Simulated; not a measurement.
Timings for C3HO: PBE, CCSD(T) and more

C3HO has 5 atoms, and is taken here as neutral and with spin multiplicity 2. A run at the CCSD(T)/def2-TZVPP level (138 basis functions) took 21 s, on 2 threads of an Arm Neoverse V2. Every run below took under a minute.

Neighbour distances: C–O 1.29 to 1.33 Å, C–C 1.19 Å, C–H 1.06 Å. Single points, run with an electronic-structure code. Settings: def2-TZVPP (138 functions); unrestricted. Each one ran with 2 threads of an Arm Neoverse V2.

Method     Energy (hartree)  Correlation energy (hartree)  Wall time  Notes
PBE-D4     −189.73926        –                             3.1 s
r²SCAN-D4  −189.85382        –                             8.5 s
B3LYP-D4   −189.96937        –                             2.4 s
PBE0-D4    −189.73835        –                             2.6 s
ωB97M-V    −189.90402        –                             15 s
CCSD(T)    −189.57890        −0.67564                      21 s       4 frozen orbitals

No ratio to PBE-D4 is drawn for the higher levels, because of different settings or searches for a lower state.

The CCSD(T) run was launched with:
    dft run in.yaml --threads 2 --pin off --events-out ev --progress --plain --max-ram 4352MiB

Times are wall-clock times, each measured once on a host shared with other jobs, which makes it rough. The program was a development build of December 2026, and later builds may differ in speed. Unless noted, its times include a search for a lower state from other starts. Results belong to these settings; their convergence is not shown here.
